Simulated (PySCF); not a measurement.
# C3H9BF at 7 levels of theory: results, times and hardware

C3H9BF (SMILES [BH3-]CCCF) has 14 atoms, and is taken here with a charge of −1 and with spin multiplicity 1. A run at the MP2/cc-pVDZ level (115 basis functions) needed 42 s in PySCF, on 1 thread of an Intel Xeon at 2.7 GHz.

Neighbour distances include: C–F 1.39 Å, C–C 1.52 Å, B–C 1.66 Å, C–H 1.09 to 1.10 Å. Single points, computed with PySCF 2.14.0. Hardware for each run: 1 thread of an Intel Xeon at 2.7 GHz.

| Method | Basis | Energy (hartree) | Correlation energy (hartree) | HOMO–LUMO gap (eV) | Wall time | Notes |
| --- | --- | --- | --- | --- | --- | --- |
| SVWN5 | 6-31G** (115 functions) | −242.34341 | – | 5.98 | 38 s | also forces |
| TPSS | def2-TZVP (209 functions) | −244.57863 | – | 5.61 | 6.6 min | also forces |
| HF | def2-SVP (115 functions) | −242.75779 | – | 13.92 | 15 s | also forces |
| B3LYP | 6-31G* (93 functions) | −244.42942 | – | 8.02 | 46 s | Cartesian functions; also forces |
| PBE0 | def2-SVP (115 functions) | −243.96932 | – | 7.67 | 65 s | also forces |
| B2PLYP | 6-311G** (144 functions) | −244.25828 | – | – | 59 s | 5 frozen orbitals |
| MP2 | cc-pVDZ (115 functions) | −243.69039 | −0.73777 | – | 42 s | 5 frozen orbitals; also forces |

With matching settings and hardware, PBE0/def2-SVP took about 4.3 times as long as HF/def2-SVP. No ratio to HF/def2-SVP is drawn for B3LYP/6-31G*, B2PLYP/6-311G** or MP2/cc-pVDZ, since the runs differ in settings.

The MP2/cc-pVDZ run was launched with `OMP_NUM_THREADS=1 python job.py`.

Times are wall-clock times, each measured once on a shared host, where other jobs can slow it. The results hold for the settings shown, and need not be converged.
